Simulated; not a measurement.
# How long does CCSD(T) take for CHBInLi?

CHBInLi has 5 atoms, and is taken here as neutral and with spin multiplicity 1. A run at the CCSD(T)/def2-TZVPP level (145 basis functions) finished in 27 s, on 2 threads of an Arm Neoverse V1. Every run below took under a minute.

Neighbour distances include: In–B 2.27 Å, B–C 1.36 Å, Li–C 2.13 Å, Li–B 2.09 Å. Single points, run with an electronic-structure code. Settings: core potential. Each run used 2 threads of an Arm Neoverse V1.

| Method | Basis | Energy (hartree) | Correlation energy (hartree) | HOMO–LUMO gap (eV) | Dipole (D) | Wall time | Notes |
| --- | --- | --- | --- | --- | --- | --- | --- |
| PBE0 | def2-TZVPD (156 functions) | −261.07436 | – | 3.76 | 5.54 | 3.6 s | also forces |
| CCSD(T) | def2-TZVPP (145 functions) | −260.36075 | −0.61219 | – | – | 27 s | 6 frozen orbitals |

No cost ratio is given, since the runs differ in settings.

The CCSD(T)/def2-TZVPP run was launched with `dft run input.yaml --threads 2 --pin off --max-ram 4350MiB --events-out events.jsonl --progress --plain --runs-dir runs`.

Each time is the wall time of a single run on a host shared with other jobs, which makes it rough. The program was a development build of December 2026, and later builds may differ in speed. Unless noted, its times include a search for a lower state from other starts. Results belong to these settings; their convergence is not shown here.
